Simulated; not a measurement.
# The cost of calculations on CH3FGaO

CH3FGaO (SMILES [OH][Ga][CH2]F) has 7 atoms, and is taken here as neutral and with spin multiplicity 2. A run at the r²SCAN-D4/def2-SVP level (89 basis functions) finished in 3.3 s, on 1 thread of an Intel Xeon Platinum 8375C (Ice Lake). Every run below took under ten seconds.

Neighbour distances include: Ga–O 1.72 Å, Ga–C 2.30 Å, C–F 1.37 Å, O–H 0.95 Å. Single points, computed with an electronic-structure code. Settings: unrestricted. Each run used 1 thread of an Intel Xeon Platinum 8375C (Ice Lake).

| Method | Basis | Energy (hartree) | Wall time | Notes |
| --- | --- | --- | --- | --- |
| r²SCAN-D4 | def2-SVP (89 functions) | −2139.26424 | 3.3 s | no search from other starts |
| HF | STO-3G (36 functions) | −2111.94554 | 2.4 s |  |

No cost ratio is given, since the runs differ in settings.

The r²SCAN-D4/def2-SVP run was launched with `dft run input.yaml --threads 1 --pin off --max-ram 2610MiB --events-out events.jsonl --progress --plain --runs-dir runs`.

Times are wall-clock times, each measured once on a host shared with other jobs, which makes it rough. The program was a development build of December 2026, and later builds may differ in speed. Unless noted, its times include a search for a lower state from other starts. The results hold for the settings shown, and need not be converged.
